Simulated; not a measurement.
# SnICl2 at 2 levels of theory: results, times and hardware

SnICl2 (SMILES [Cl][Sn]([Cl])[I]) has 4 atoms, and is taken here as neutral and with spin multiplicity 2. A geometry optimisation at the r²SCAN0-D4/def2-SVP level (88 basis functions) took 86 s, on 1 thread of an Arm Neoverse V1. Every run below took under five minutes.

Neighbour distances at the start: Sn–I 2.76 Å, Sn–Cl 2.40 Å. Geometry optimisation, computed with an electronic-structure code. Settings: def2-SVP (88 functions); unrestricted; core potential. r²SCAN0-D4 took 86 s on 1 thread of an Arm Neoverse V1. Result: energy −1432.31253 hartree, dipole 2.14 D.

Neighbour distances: Sn–I 2.76 Å, Sn–Cl 2.40 Å. Single point with forces, computed with an electronic-structure code. Settings: def2-SVP (88 functions); unrestricted; core potential. PBE-D4 took 7.5 s on 1 thread of an Arm Neoverse V1. Result: energy −1431.84648 hartree, dipole 1.65 D.

The r²SCAN0-D4 run was launched with `dft run input.yaml --threads 1 --pin off --max-ram 2560MiB --backend cpu --events-out ev --progress --plain --runs-dir out`.

Each time is the wall time of a single run on a host shared with other jobs, which makes it rough. The program was a development build of December 2026, and later builds may differ in speed. Unless noted, its times include a search for a lower state from other starts. Results belong to these settings; their convergence is not shown here.
